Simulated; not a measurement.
# Timings for GaH3BrCl: r²SCAN and PBE0

GaH3BrCl has 6 atoms, and is taken here as neutral and with spin multiplicity 1. A geometry optimisation at the PBE0/def2-SVP level (97 basis functions) took 21 s, on 2 threads of an Arm Neoverse V1.

Neighbour distances at the start: Ga–Cl 2.22 Å, Br–H 1.50 Å, Ga–H 1.55 Å. No bond of normal length joins GaH2Cl and HBr, which come within 2.57 Å. Geometry optimisation, computed with an electronic-structure code. Settings: def2-SVP (97 functions). PBE0 took 21 s on 2 threads of an Arm Neoverse V1. Result: energy −4959.64925 hartree, dipole 1.59 D.

Neighbour distances at the start: Ga–Cl 2.15 Å, Br–H 1.51 Å, Ga–H 1.55 to 1.57 Å. No bond of normal length joins GaH2Cl and HBr, which come within 1.86 Å. Geometry optimisation, run with an electronic-structure code. Settings: def2-SVP (97 functions). r²SCAN took 51 s on 4 threads of an Arm Neoverse V2. Result: energy −4960.31128 hartree, dipole 1.76 D.

The PBE0 run was launched with `dft run input.yaml --threads 2 --pin off --max-ram 3072MiB --backend cpu --events-out ev --progress --plain --runs-dir out`.

Times are wall-clock times, each measured once on a host shared with other jobs, which makes it rough. The times of the program are those of a development build of December 2026. Unless noted, its times include a search for a lower state from other starts. Results belong to these settings; their convergence is not shown here.
